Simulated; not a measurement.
# Timings for C4H2BrClN2: r²SCAN, CCSD(T) and more

C4H2BrClN2 (SMILES Clc1cncc(Br)n1) has 10 atoms, and is taken here as neutral and with spin multiplicity 1. A run at the CCSD(T)/def2-SVP level (144 basis functions) took 70 s, on 2 threads of an Arm Neoverse V2. Every run below took under five minutes.

Neighbour distances include: C–Br 1.88 Å, C–Cl 1.72 Å, C–N 1.32 to 1.33 Å, C–C 1.40 Å. Single points, run with an electronic-structure code. Hardware for each run: 2 threads of an Arm Neoverse V2.
- MP2 (def2-TZVPP, 304 functions; 20 frozen orbitals): 20 s; energy −3295.00683 hartree, correlation energy −1.47446 hartree
- CCSD(T) (def2-SVP, 144 functions; 20 frozen orbitals): 70 s; energy −3294.02845 hartree, correlation energy −1.26802 hartree

No cost ratio is given, since the runs differ in settings.

Another geometry was used too. Neighbour distances include: C–Br 1.89 Å, C–Cl 1.71 Å, C–N 1.32 Å, C–C 1.39 to 1.40 Å. Single point, computed with an electronic-structure code. Settings: def2-SVP (144 functions); no search from other starts. r²SCAN-D4 took 4.2 s on 2 threads of an Arm Neoverse V2. Result: energy −3296.64469 hartree, HOMO–LUMO gap 4.00 eV.

The CCSD(T)/def2-SVP run was launched with `dft run input.yaml --threads 2 --pin off --max-ram 5220MiB --events-out events.jsonl --progress --plain --runs-dir runs`.

Each time is the wall time of a single run on a shared host, where other jobs can slow it. The times of the program are those of a development build of December 2026. Unless noted, its times include a search for a lower state from other starts. Results belong to these settings; their convergence is not shown here.
